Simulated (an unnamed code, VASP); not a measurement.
# Timings for WPb: r²SCAN

The system is a crystal of composition WPb. A relaxation of cell and atoms at the r²SCAN level (2 atoms, 18×18×10 k mesh) took 3.4 min in the unnamed code, on 1 thread of an Arm Neoverse V1.

Starting cell: 2 atoms, space group P-6m2, edges of 3.220, 3.220 and 4.413 Å, angles of 90°, 90° and 120°, 19.82 Å³ per atom. Relaxation of cell and atoms, computed with the unnamed code. Settings: plane waves to 500 eV with PAW; an 18×18×10 k mesh; no spin polarisation. r²SCAN took 3.4 min on 1 thread of an Arm Neoverse V1. Result: relaxed volume 19.82 Å³/atom, no gap.

Starting cell: 2 atoms, space group P-6m2, edges of 3.211, 3.211 and 5.226 Å, angles of 90°, 90° and 120°, 23.34 Å³ per atom. Relaxation of cell and atoms, run with VASP 6.6.1. Settings: plane waves to 500 eV with PAW (Pb_d, W_sv); a 6×6×4 k mesh; no spin polarisation; PBE. Result: relaxed volume 20.23 Å³/atom, no gap.

The r²SCAN run was launched with `dft run input.yaml --threads 1 --pin off --max-ram 2560MiB --backend cpu --events-out ev --progress --plain --runs-dir out`.

Each time is the wall time of a single run on a shared host, where other jobs can slow it. The unnamed code was a development build of December 2026, and later builds may differ in speed. Results belong to these settings; their convergence is not shown here.
